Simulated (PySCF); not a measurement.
# The cost of calculations on CH10B2NP

CH10B2NP has 15 atoms, and is taken here as neutral and with spin multiplicity 1. An NMR calculation at the PBE0/pcSseg-1 level (142 basis functions) needed 28 s in PySCF, on 1 thread of an Arm Neoverse N1. Every run below took under a minute.

Neighbour distances include: B–P 1.84 Å, C–N 1.44 Å, B–N 1.38 Å, P–H 1.38 Å. No bond of normal length joins BPH4 and CH6BN, which come within 2.92 Å. NMR calculations, run with PySCF 2.14.0 (with in-house routines). Settings: density fitting. Each run used 1 thread of an Arm Neoverse N1.

| Method | Basis | Mean C shielding (ppm) | Mean H shielding (ppm) | HOMO–LUMO gap (eV) | Wall time | Notes |
| --- | --- | --- | --- | --- | --- | --- |
| KT2 | aug-pcSseg-1 (227 functions) | 144.2 | 26.60 | 3.90 | 43 s | continuum solvent, methanol |
| BHandHLYP | pcSseg-1 (142 functions) | 147.6 | 27.25 | 7.79 | 22 s |  |
| PBE0 | pcSseg-1 (142 functions) | 146.9 | 26.84 | 5.87 | 28 s | also field gradients |

No ratio to KT2/aug-pcSseg-1 is drawn for BHandHLYP/pcSseg-1 or PBE0/pcSseg-1, since the runs differ in settings.

Times are wall-clock times, each measured once on a host shared with other jobs, which makes it rough. The results hold for the settings shown, and need not be converged.
